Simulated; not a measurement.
What PBE and CCSDT(Q) cost for AuS

AuS has 2 atoms, and is taken here as neutral and with spin multiplicity 2. A run at the CCSDT(Q)/def2-SVP level (50 basis functions) needed 2.6 min, on 1 thread of an Arm Neoverse N1. Every run below took under five minutes.

Neighbour distances: Au–S 2.19 Å. Single points, run with an electronic-structure code. Settings: def2-SVP (50 functions); unrestricted; core potential. Each one ran with 1 thread of an Arm Neoverse N1.

Method    Energy (hartree)  Correlation energy (hartree)  Dipole (D)  Wall time  Notes
PBE       −533.64213        –                             –           13 s
r²SCAN    −533.80165        –                             2.35        19 s       also forces
HF        −532.17808        –                             –           3.0 s
B3LYP     −533.83480        –                             –           3.7 s
HSE06     −533.61568        –                             –           6.0 s
r²SCANh   −533.77418        –                             –           12 s
B2PLYP    −533.38530        –                             –           6.0 s      9 frozen orbitals
RPA@PBE   −532.69830        −0.56066                      –           19 s       9 frozen orbitals
CCSD(T)   −532.56728        −0.38920                      –           26 s       9 frozen orbitals; also forces
CCSDT(Q)  −532.56855        −0.39046                      –           2.6 min    9 frozen orbitals

No ratio to PBE is drawn for the higher levels, because of different settings or searches for a lower state. CCSDT(Q) lies 1.27 millihartree below CCSD(T).

The CCSDT(Q) run was launched with:
    dft run in.yaml --threads 1 --pin off --events-out ev --progress --plain --max-ram 2393MiB

Each time is the wall time of a single run on a shared host, where other jobs can slow it. The times of the program are those of a development build of December 2026. Unless noted, its times include a search for a lower state from other starts. The results hold for the settings shown, and need not be converged.
